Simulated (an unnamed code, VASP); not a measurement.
# CdAsP at 2 levels of theory: results, times and hardware

The system is a crystal of composition CdAsP. A relaxation of cell and atoms at the r²SCAN+rVV10 level (6 atoms, 6×6×4 k mesh) finished in 40 s in the unnamed code, on 2 threads of an AMD EPYC 7R13 (Zen 3).

Starting cell: 6 atoms, space group P6_3/mmc, edges of 4.316, 4.316 and 7.274 Å, angles of 90°, 90° and 120°, 19.56 Å³ per atom. Relaxation of cell and atoms, computed with the unnamed code. Further output: fields on a grid. Settings: plane waves to 500 eV with PAW; a 6×6×4 k mesh; no spin polarisation. r²SCAN+rVV10 took 40 s on 2 threads of an AMD EPYC 7R13 (Zen 3). Result: relaxed volume 20.44 Å³/atom, no gap.

The cell is the same as at the start above. Single point with forces and stress, run with VASP 6.6.1. Settings: plane waves to 500 eV with PAW (As, Cd, P); a 6×6×2 k mesh; no spin polarisation; PBEsol with 1 MPI rank on an AMD EPYC (Zen 5). Result: no gap, pressure 0.4 GPa.

The r²SCAN+rVV10 run was launched with `dft run input.yaml --threads 2 --pin off --max-ram 29491MiB --backend cpu --events-out ev --progress --plain --runs-dir out`.

Each time is the wall time of a single run on a shared host, where other jobs can slow it. The unnamed code was a development build of December 2026, and later builds may differ in speed. The results hold for the settings shown, and need not be converged.
